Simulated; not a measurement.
# Timings for C4H7ClOS: r²SCAN, CCSD(T) and more

C4H7ClOS (SMILES CCOC(=S)CCl) has 14 atoms, and is taken here as neutral and with spin multiplicity 1. A run at the CCSD(T)/def2-SVP level (141 basis functions) needed 26 s, on 4 threads of an Arm Neoverse V2.

Neighbour distances include: C–Cl 1.81 Å, C–S 1.64 Å, C–O 1.32 to 1.44 Å, C–C 1.51 Å. Single points, run with an electronic-structure code. Hardware for each run: 4 threads of an Arm Neoverse V2.

| Method | Basis | Energy (hartree) | Correlation energy (hartree) | Wall time | Notes |
| --- | --- | --- | --- | --- | --- |
| MP2 | def2-TZVPP (337 functions) | −1088.80811 | −1.26972 | 8.7 s | 15 frozen orbitals |
| CCSD(T) | def2-SVP (141 functions) | −1088.08005 | −1.10227 | 26 s | 15 frozen orbitals |

No cost ratio is given, since the runs differ in settings.

Another geometry was used too. Neighbour distances include: C–Cl 1.80 Å, C–S 1.63 Å, C–O 1.32 to 1.43 Å, C–C 1.50 to 1.52 Å. Single point, run with an electronic-structure code. Settings: def2-SVP (141 functions); no search from other starts. r²SCAN-D4 took 1.9 s on 4 threads of an Arm Neoverse V2. Result: energy −1089.60523 hartree.

The CCSD(T)/def2-SVP run was launched with `dft run input.yaml --threads 4 --pin off --max-ram 7830MiB --events-out events.jsonl --progress --plain --runs-dir runs`.

Times are wall-clock times, each measured once on a shared host, where other jobs can slow it. The program was a development build of December 2026, and later builds may differ in speed. Unless noted, its times include a search for a lower state from other starts. The results hold for the settings shown, and need not be converged.
